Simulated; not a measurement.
# Si3PH5: results and run times by method

Si3PH5 (SMILES [Si]1[SiH2]P[SiH2]1) has 9 atoms, and is taken here as neutral and with spin multiplicity 1. A run at the r²SCAN-D4/def2-SVP level (97 basis functions) took 2.1 s, on 2 threads of an Arm Neoverse V1.

Neighbour distances: Si–P 2.28 Å, Si–Si 2.33 Å, P–H 1.37 Å, Si–H 1.47 to 1.48 Å. Single points, computed with an electronic-structure code. Each one ran with 2 threads of an Arm Neoverse V1.

| Method | Basis | Energy (hartree) | Wall time | Notes |
| --- | --- | --- | --- | --- |
| r²SCAN-D4 | def2-SVP (97 functions) | −1212.28390 | 2.1 s | no search from other starts |
| HF | STO-3G (41 functions) | −1196.54931 | 0.16 s |  |

No cost ratio is given, since the runs differ in settings.

The r²SCAN-D4/def2-SVP run was launched with `dft run input.yaml --threads 2 --pin off --max-ram 4350MiB --events-out events.jsonl --progress --plain --runs-dir runs`.

Each time is the wall time of a single run on a shared host, where other jobs can slow it. The times of the program are those of a development build of December 2026. Unless noted, its times include a search for a lower state from other starts. Results belong to these settings; their convergence is not shown here.
